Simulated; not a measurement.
# CH6OSiSn: results and run times by method

CH6OSiSn (SMILES [CH3][SnH]=[SiH]O) has 10 atoms, and is taken here as neutral and with spin multiplicity 1. A run at the r²SCAN-D4/def2-SVP level (102 basis functions) took 1.9 s, on 2 threads of an Arm Neoverse V2. Every run below took under ten seconds.

Neighbour distances include: Sn–Si 2.56 Å, Sn–C 2.25 Å, Si–O 1.61 Å, Sn–H 1.82 Å. Single points, computed with an electronic-structure code. Each one ran with 2 threads of an Arm Neoverse V2.

| Method | Basis | Energy (hartree) | Wall time | Notes |
| --- | --- | --- | --- | --- |
| r²SCAN-D4 | def2-SVP (102 functions) | −620.50572 | 1.9 s | no search from other starts; core potential |
| HF | STO-3G (52 functions) | −6363.55998 | 0.38 s |  |

No ratio is drawn from the two times, since the runs differ in settings.

The r²SCAN-D4/def2-SVP run was launched with `dft run input.yaml --threads 2 --pin off --max-ram 4350MiB --events-out events.jsonl --progress --plain --runs-dir runs`.

Each time is the wall time of a single run on a shared host, where other jobs can slow it. The times of the program are those of a development build of December 2026. Unless noted, its times include a search for a lower state from other starts. Results belong to these settings; their convergence is not shown here.
